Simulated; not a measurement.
# The cost of calculations on Cs2Br

The system is a crystal of composition Cs2Br. A run at the r²SCAN level (3 atoms, 12×12×6 k mesh) finished in 78 s, on 1 thread of an Intel Xeon 6975P-C (Granite Rapids). Every run below took under five minutes.

Cell: 3 atoms, space group P-3m1, edges of 5.121, 5.121 and 9.011 Å, angles of 90°, 90° and 120°, 68.23 Å³ per atom. Single points with forces and stress, run with an electronic-structure code. Settings: no spin polarisation. Hardware for each run: 1 thread of an Intel Xeon 6975P-C (Granite Rapids).
- PBE-D3(BJ) (plane waves to 420 eV with PAW; 6×6×2 mesh): 1.9 s; no gap, pressure 0.0 GPa, largest force 0.000 eV/Å
- PBEsol (plane waves to 420 eV with PAW; 12×12×6 mesh; also bands on a path, DOS, Bader charges, populations and fields on a grid): 44 s; no gap, pressure −0.2 GPa, largest force 0.104 eV/Å
- r²SCAN (plane waves to 500 eV with PAW; 12×12×6 mesh; also bands on a path, DOS, Bader charges, populations and fields on a grid): 78 s; no gap, pressure 0.2 GPa, largest force 0.067 eV/Å

No ratio to PBE-D3(BJ) is drawn for r²SCAN, since the runs differ in settings.

The r²SCAN run was launched with `dft run input.yaml --threads 1 --pin off --max-ram 3072MiB --backend cpu --events-out ev --progress --plain --runs-dir out`.

Times are wall-clock times, each measured once on a shared host, where other jobs can slow it. The program was a development build of December 2026, and later builds may differ in speed. The results hold for the settings shown, and need not be converged.
